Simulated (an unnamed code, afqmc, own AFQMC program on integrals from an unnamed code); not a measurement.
# Timings for AlNH2: PBE, CCSDT(Q) and more

AlNH2 has 4 atoms, and is taken here with a charge of +1 and with spin multiplicity 4, which need not be its ground state. A run at the CCSDT(Q)/cc-pVTZ level (92 basis functions) took 22 s in the unnamed code, on one NVIDIA H100 GPU and 2 threads of an AMD EPYC 7R13 (Zen 3).

Neighbour distances: Al–N 1.77 Å, Al–H 1.61 Å, N–H 1.01 Å. Single points, computed with the unnamed code.

| Method | Basis | Energy (hartree) | Correlation energy (hartree) | Wall time | Hardware | Notes |
| --- | --- | --- | --- | --- | --- | --- |
| PBE | cc-pVTZ (92 functions) | −297.73973 | – | 3.8 s | 1 × NVIDIA H100 + 2 threads, AMD EPYC 7R13 (Zen 3) | unrestricted |
| r²SCAN | cc-pVTZ (92 functions) | −297.89574 | – | 4.2 s | 1 × NVIDIA H100 + 2 threads, AMD EPYC 7R13 (Zen 3) | unrestricted |
| HF | cc-pVTZ (92 functions) | −297.19853 | – | 1.2 s | 1 thread, AMD EPYC 7R13 (Zen 3) | unrestricted |
| B3LYP | cc-pVTZ (92 functions) | −297.97137 | – | 3.8 s | 1 × NVIDIA H100 + 2 threads, AMD EPYC 7R13 (Zen 3) | unrestricted |
| PBE0 | cc-pVTZ (92 functions) | −297.76992 | – | 4.3 s | 1 × NVIDIA H100 + 2 threads, AMD EPYC 7R13 (Zen 3) | unrestricted |
| ωB97M-V | cc-pVTZ (92 functions) | −297.90363 | – | 6.5 s | 1 × NVIDIA H100 + 2 threads, AMD EPYC 7R13 (Zen 3) | unrestricted |
| B2PLYP | cc-pVTZ (92 functions) | −297.78866 | – | 5.5 s | 1 × NVIDIA H100 + 2 threads, AMD EPYC 7R13 (Zen 3) | 6 frozen orbitals; unrestricted |
| RPA@PBE | cc-pVTZ (92 functions) | −297.54684 | −0.38899 | 4.0 s | 1 × NVIDIA H100 + 2 threads, AMD EPYC 7R13 (Zen 3) | 6 frozen orbitals; unrestricted |
| CCSD(T) | cc-pVTZ (92 functions) | −297.40615 | −0.20761 | 13 s | 1 × NVIDIA H100 + 2 threads, AMD EPYC 7R13 (Zen 3) | 6 frozen orbitals; unrestricted |
| CCSD(T) | def2-QZVPP (187 functions) | −297.42721 | −0.21929 | 4.1 s | 1 × NVIDIA H100 + 1 thread, AMD EPYC 7R13 (Zen 3) | 6 frozen orbitals; unrestricted |
| CCSDT(Q) | cc-pVTZ (92 functions) | −297.40730 | −0.20876 | 22 s | 1 × NVIDIA H100 + 2 threads, AMD EPYC 7R13 (Zen 3) | 6 frozen orbitals; unrestricted |
| CCSDTQ | 6-31G (26 functions) | −297.21573 | −0.09678 | 25 s | 1 × NVIDIA H100 + 2 threads, AMD EPYC 7R13 (Zen 3) | 6 frozen orbitals; unrestricted |
| full CI | 6-31G (26 functions) | −297.21568 | – | 19 s | 1 × NVIDIA H100 + 2 threads, AMD EPYC 7R13 (Zen 3) | 6 frozen orbitals; restricted open-shell |

No ratio to PBE/cc-pVTZ is drawn for the higher levels, because of different hardware or settings or searches for a lower state. CCSDT(Q)/cc-pVTZ lies 1.15 millihartree below CCSD(T)/cc-pVTZ. A busy host probably lengthened several of these runs.

The geometry is the same as above. Single point, computed with afqmc (an in-house AFQMC program). Settings: cc-pVDZ (42 functions); unrestricted; 9 correlated electrons; integrals made beforehand; AFQMC/HF (phaseless, with the HF trial state; statistical error 0.54 millihartree) on one NVIDIA H100 GPU and 2 threads of an AMD EPYC 7R13 (Zen 3). Result: energy −297.33644 hartree.

The CCSDT(Q)/cc-pVTZ run was launched with `dft run in.yaml --threads 2 --pin off --events-out ev --progress --plain --max-ram 16896MiB --backend cuda --devices 0, --max-vram 18GiB`.

Each time is the wall time of a single run on a shared host, where other jobs can slow it. Other jobs may have used the GPU too. The unnamed code was a development build of December 2026, and later builds may differ in speed. Unless noted, its times include a search for a lower state from other starts. Results belong to these settings; their convergence is not shown here.
